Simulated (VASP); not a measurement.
# What PBE and r²SCAN cost for Hf2MnS3

The system is a crystal of composition Hf2MnS3. A run at the r²SCAN level (6 atoms, 6×6×10 k mesh) needed 23 min in VASP, with 1 MPI rank on an Intel Xeon.

Cell: 6 atoms, space group P6/mmm, edges of 6.629, 6.629 and 3.346 Å, angles of 90°, 90° and 120°, 21.22 Å³ per atom. Single points with forces, stress and populations, computed with VASP 6.6.1. Settings: a 6×6×10 k mesh; spin-polarised.

| Method | Basis | Gap (eV) | Pressure (GPa) | Net moment (μB) | Wall time | Hardware |
| --- | --- | --- | --- | --- | --- | --- |
| PBE | PAW (Hf_pv, Mn_pv, S), 500 eV | none | −0.6 | 4.30 | 7.6 min | 1 MPI rank, AMD EPYC (Zen 5) |
| r²SCAN | PAW (Hf_pv, Mn_pv, S), 550 eV | none | −1.3 | 4.59 | 23 min | 1 MPI rank, Intel Xeon |

No ratio is drawn from the two times, since the runs differ in hardware and settings. The time of r²SCAN includes a first step with PBE, which took 9.0 min.

Each step of the r²SCAN run was launched with `mpirun -np 1 vasp_std > vasp.out`.

Each time is the wall time of a single run on a host shared with other jobs, which makes it rough. The results hold for the settings shown, and need not be converged.
